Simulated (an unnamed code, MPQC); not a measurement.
How long does B3P86 take for C2H2S?

C2H2S (SMILES C1=CS1) has 5 atoms, and is taken here as neutral and with spin multiplicity 3, which need not be its ground state. A run at the B3P86/3-21++G* level (55 basis functions) needed 1.7 min in MPQC, on 1 thread of an Intel Xeon at 2.5 GHz (Skylake/Cascade Lake), building on an earlier run. Every run below took under five minutes.

Neighbour distances: C–S 1.84 Å, C–C 1.28 Å, C–H 1.06 Å. Single point with forces, run with MPQC 2.3.1. Settings: 3-21++G* (55 functions); unrestricted; Cartesian functions; started from an earlier run. B3P86 took 1.7 min on 1 thread of an Intel Xeon at 2.5 GHz (Skylake/Cascade Lake). Result: energy −473.66850 hartree.

Neighbour distances: C–S 1.84 Å, C–C 1.28 Å, C–H 1.06 Å. Single point, computed with the unnamed code. Settings: def2-SVP (56 functions); unrestricted; no search from other starts. r²SCAN-D4 took 3.9 s on 1 thread of an AMD EPYC (Zen 3). Result: energy −475.14461 hartree.

The B3P86/3-21++G* run was launched with:
    mpqc run.in > run.out

Times are wall-clock times, each measured once on a host shared with other jobs, which makes it rough. The times of the unnamed code are those of a development build of December 2026. Results belong to these settings; their convergence is not shown here.
